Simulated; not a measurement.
# CH4LiNSi: results and run times by method

CH4LiNSi has 8 atoms, and is taken here as neutral and with spin multiplicity 1. A run at the CCSD(T)/def2-TZVPP level (179 basis functions) took 21 s, on 2 threads of an Intel Xeon 6975P-C (Granite Rapids). Every run below took under a minute.

Neighbour distances include: Si–C 1.89 Å, C–N 1.24 Å, Li–N 1.80 Å, Li–C 2.00 Å. Single points, computed with an electronic-structure code. Settings: def2-TZVPP (179 functions). Each run used 2 threads of an Intel Xeon 6975P-C (Granite Rapids).
- PBE-D4: 1.7 s; energy −391.99765 hartree
- r²SCAN-D4: 3.0 s; energy −392.19901 hartree
- B3LYP-D4: 2.5 s; energy −392.33081 hartree
- PBE0-D4: 2.7 s; energy −392.03120 hartree, HOMO–LUMO gap 4.06 eV
- ωB97M-V: 7.5 s; energy −392.21338 hartree
- CCSD(T) (7 frozen orbitals): 21 s; energy −391.62661 hartree, correlation energy −0.59129 hartree

At the same numerical settings on the same kind of machine, r²SCAN-D4 took about 1.8 times as long as PBE-D4, ωB97M-V about 4.4 times and CCSD(T) about 12 times.

The CCSD(T) run was launched with `dft run in.yaml --threads 2 --pin off --events-out ev --progress --plain --max-ram 4352MiB`.

Times are wall-clock times, each measured once on a host shared with other jobs, which makes it rough. The program was a development build of December 2026, and later builds may differ in speed. Unless noted, its times include a search for a lower state from other starts. The results hold for the settings shown, and need not be converged.
